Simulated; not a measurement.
# Timings for C2H4AlO: HF and r²SCAN

C2H4AlO (SMILES C#C[O][AlH3-]) has 8 atoms, and is taken here with a charge of −1 and with spin multiplicity 1. A run at the r²SCAN-D4/def2-SVPD level (119 basis functions) needed 3.6 s, on 2 threads of an Intel Xeon at 2.5 GHz (Skylake/Cascade Lake). Every run below took under ten seconds.

Neighbour distances include: Al–O 1.72 Å, C–O 1.26 Å, C–C 1.20 Å, Al–H 1.61 Å. Single points, computed with an electronic-structure code. Hardware for each run: 2 threads of an Intel Xeon at 2.5 GHz (Skylake/Cascade Lake).
- r²SCAN-D4 (def2-SVPD, 119 functions; no search from other starts): 3.6 s; energy −395.97977 hartree
- HF (STO-3G, 28 functions): 0.62 s; energy −389.79971 hartree

No cost ratio is given, since the runs differ in settings.

The r²SCAN-D4/def2-SVPD run was launched with `dft run input.yaml --threads 2 --pin off --max-ram 4350MiB --events-out events.jsonl --progress --plain --runs-dir runs`.

Each time is the wall time of a single run on a shared host, where other jobs can slow it. The times of the program are those of a development build of December 2026. Unless noted, its times include a search for a lower state from other starts. The results hold for the settings shown, and need not be converged.
